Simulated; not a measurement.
# What HF and r²SCAN cost for CHCuFGaO

CHCuFGaO (SMILES O=[CH][Cu-][Ga+][F]) has 6 atoms, and is taken here as neutral and with spin multiplicity 1. A run at the r²SCAN-D4/def2-SVP level (110 basis functions) needed 2.8 s, on 2 threads of an Arm Neoverse V1. Every run below took under ten seconds.

Neighbour distances include: Cu–Ga 2.39 Å, Ga–F 1.80 Å, Cu–C 1.94 Å, C–O 1.24 Å. Single points, run with an electronic-structure code. Each one ran with 2 threads of an Arm Neoverse V1.
- r²SCAN-D4 (def2-SVP, 110 functions; no search from other starts): 2.8 s; energy −3778.40365 hartree
- HF (STO-3G, 52 functions): 4.5 s; energy −3730.98016 hartree

No cost ratio is given, since the runs differ in settings.

The r²SCAN-D4/def2-SVP run was launched with `dft run input.yaml --threads 2 --pin off --max-ram 4350MiB --events-out events.jsonl --progress --plain --runs-dir runs`.

Each time is the wall time of a single run on a host shared with other jobs, which makes it rough. The times of the program are those of a development build of December 2026. Unless noted, its times include a search for a lower state from other starts. Results belong to these settings; their convergence is not shown here.
